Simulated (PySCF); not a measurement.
# The cost of calculations on C7H10

C7H10 (SMILES C=C=C=CCCC) has 17 atoms, and is taken here as neutral and with spin multiplicity 1. An NMR calculation at the PBE0/pcSseg-1 level (169 basis functions) finished in 15 s in PySCF, on 1 thread of an Intel Xeon 6975P-C (Granite Rapids). Every run below took under a minute.

Neighbour distances: C–C 1.26 to 1.53 Å, C–H 1.08 to 1.09 Å. NMR calculations with field gradients, computed with PySCF 2.14.0 (with in-house routines). Settings: density fitting. Each one ran with 1 thread of an Intel Xeon 6975P-C (Granite Rapids).
- B97-2 (MINI, 45 functions): 3.1 s; mean C shielding 143.9 ppm, mean H shielding 27.82 ppm, HOMO–LUMO gap 5.30 eV
- PBE0 (pcSseg-1, 169 functions): 15 s; mean C shielding 90.9 ppm, mean H shielding 28.95 ppm, HOMO–LUMO gap 5.39 eV

No ratio is drawn from the two times, since the runs differ in settings.

Each time is the wall time of a single run on a host shared with other jobs, which makes it rough. The results hold for the settings shown, and need not be converged.
